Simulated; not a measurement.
Timings for SnSiHClF: HF and r²SCAN

SnSiHClF (SMILES [F][Sn]=[SiH]Cl) has 5 atoms, and is taken here as neutral and with spin multiplicity 2. A run at the r²SCAN-D4/def2-SVP level (81 basis functions) finished in 6.6 s, on 1 thread of an Intel Xeon at 2.5 GHz (Skylake/Cascade Lake). Every run below took under a minute.

Neighbour distances: Sn–Si 2.56 Å, Sn–F 2.06 Å, Si–Cl 2.03 Å, Si–H 1.48 Å. Single points, run with an electronic-structure code. Settings: unrestricted. Each run used 1 thread of an Intel Xeon at 2.5 GHz (Skylake/Cascade Lake).

Method     Basis                    Energy (hartree)  Wall time  Notes
r²SCAN-D4  def2-SVP (81 functions)  −1064.14288       6.6 s      no search from other starts; core potential
HF         STO-3G (51 functions)    −6802.07666       15 s

No cost ratio is given, since the runs differ in settings.

The r²SCAN-D4/def2-SVP run was launched with:
    dft run input.yaml --threads 1 --pin off --max-ram 2610MiB --events-out events.jsonl --progress --plain --runs-dir runs

Times are wall-clock times, each measured once on a host shared with other jobs, which makes it rough. The program was a development build of December 2026, and later builds may differ in speed. Unless noted, its times include a search for a lower state from other starts. Results belong to these settings; their convergence is not shown here.
